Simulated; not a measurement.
How long does r²SCAN take for ZrTi3?

The system is a crystal of composition ZrTi3. A relaxation of cell and atoms at the r²SCAN level (4 atoms, 14×10×8 k mesh) finished in 11 min, on 1 thread of an Arm Neoverse V1.

Starting cell: 4 atoms, space group Pmm2, edges of 3.013, 4.766 and 5.218 Å, angles of 90°, 18.73 Å³ per atom. Relaxation of cell and atoms, computed with an electronic-structure code. Settings: plane waves to 500 eV with PAW; a 14×10×8 k mesh; no spin polarisation. r²SCAN took 11 min on 1 thread of an Arm Neoverse V1. Result: relaxed volume 18.89 Å³/atom, no gap.

Starting cell: 4 atoms, space group Pmm2, edges of 3.012, 4.781 and 5.217 Å, angles of 90°, 18.78 Å³ per atom. Relaxation of cell and atoms, run with an electronic-structure code. Settings: plane waves to 420 eV with PAW; a 14×8×8 k mesh; no spin polarisation. PBE took 3.0 min on 1 thread of an Intel Xeon Platinum 8375C (Ice Lake). Result: relaxed volume 18.92 Å³/atom, no gap.

The r²SCAN run was launched with:
    dft run input.yaml --threads 1 --pin off --max-ram 2560MiB --backend cpu --events-out ev --progress --plain --runs-dir out

Each time is the wall time of a single run on a shared host, where other jobs can slow it. The program was a development build of December 2026, and later builds may differ in speed. The results hold for the settings shown, and need not be converged.
